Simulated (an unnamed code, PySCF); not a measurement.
# What PBE and CCSD(T) cost for C3H3F3O

C3H3F3O (SMILES FC(F)C1OC1F) has 10 atoms, and is taken here as neutral and with spin multiplicity 1. A run at the CCSD(T)/def2-TZVPP level (259 basis functions) took 76 s in the unnamed code, on 4 threads of an Intel Xeon 6975P-C (Granite Rapids).

Neighbour distances: C–F 1.35 Å, C–O 1.38 to 1.43 Å, C–C 1.45 to 1.50 Å, C–H 1.09 to 1.10 Å. Single points, run with the unnamed code. Each run used 4 threads of an Intel Xeon 6975P-C (Granite Rapids).

| Method | Basis | Energy (hartree) | Correlation energy (hartree) | HOMO–LUMO gap (eV) | Dipole (D) | Wall time | Notes |
| --- | --- | --- | --- | --- | --- | --- | --- |
| PBE-D4 | def2-TZVPP (259 functions) | −490.54783 | – | 7.42 | 0.87 | 1.7 s | also forces |
| r²SCAN-D4 | def2-TZVPP (259 functions) | −490.82084 | – | 8.18 | 0.90 | 2.9 s | also forces |
| PBE0-D4 | def2-TZVPP (259 functions) | −490.55055 | – | 10.25 | – | 2.2 s |  |
| ωB97M-V | def2-TZVPP (259 functions) | −490.91004 | – | 14.49 | 0.96 | 7.0 s | also forces |
| ωB97X-V | def2-TZVPP (259 functions) | −490.88864 | – | 14.93 | – | 4.2 s |  |
| B2PLYP | def2-TZVPP (259 functions) | −490.73408 | – | – | – | 3.8 s | 7 frozen orbitals |
| MP2 | def2-QZVPP (489 functions) | −490.29024 | −1.57870 | – | – | 17 s | 7 frozen orbitals |
| CCSD(T) | def2-TZVPP (259 functions) | −490.21589 | −1.52556 | – | – | 76 s | 7 frozen orbitals |

At the same numerical settings on the same kind of machine, r²SCAN-D4/def2-TZVPP took about 1.7 times as long as PBE-D4/def2-TZVPP, and ωB97M-V/def2-TZVPP about 4.1 times. No ratio to PBE-D4/def2-TZVPP is drawn for the other higher levels, since the runs differ in settings.

Another geometry was used too. Neighbour distances: C–F 1.35 Å, C–O 1.36 to 1.41 Å, C–C 1.47 to 1.52 Å, C–H 1.09 to 1.10 Å. NMR calculations, run with PySCF 2.14.0 (with in-house routines). Settings: pcSseg-1 (134 functions); density fitting. Each one ran with 1 thread of an Arm Neoverse V1.

| Method | Mean C shielding (ppm) | Mean H shielding (ppm) | HOMO–LUMO gap (eV) |
| --- | --- | --- | --- |
| PBE | 90.9 | 26.83 | 7.71 |
| PBE0 | 99.1 | 26.98 | 10.52 |

The CCSD(T)/def2-TZVPP run was launched with `dft run in.yaml --threads 4 --pin off --events-out ev --progress --plain --max-ram 10444MiB`.

Times are wall-clock times, each measured once on a shared host, where other jobs can slow it. The times of the unnamed code are those of a development build of December 2026. Unless noted, its times include a search for a lower state from other starts. Results belong to these settings; their convergence is not shown here.
